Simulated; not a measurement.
# How long does PBE0 take for Sn3H4?

Sn3H4 has 7 atoms, and is taken here as neutral and with spin multiplicity 3, which need not be its ground state. A run at the PBE0-D4/def2-TZVP level (174 basis functions) finished in 6.0 s, on 4 threads of an Arm Neoverse V2.

Neighbour distances: Sn–Sn 3.00 to 3.14 Å, Sn–H 1.90 Å. Single points, computed with an electronic-structure code. Settings: def2-TZVP (174 functions); unrestricted; no search from other starts; core potential. Each one ran with 4 threads of an Arm Neoverse V2.
- PBE-D4 (started from an earlier run): 3.1 s; energy −645.25551 hartree
- r²SCAN-D4 (started from an earlier run): 8.0 s; energy −645.49433 hartree
- PBE0-D4: 6.0 s; energy −645.27077 hartree

No ratio to PBE-D4 is drawn for r²SCAN-D4 or PBE0-D4, because of different settings or a start from an earlier run.

The PBE0-D4 run was launched with `dft run in.yaml --threads 4 --pin off --events-out ev --progress --plain --max-ram 3916MiB`.

Times are wall-clock times, each measured once on a shared host, where other jobs can slow it. The program was a development build of December 2026, and later builds may differ in speed. Results belong to these settings; their convergence is not shown here.
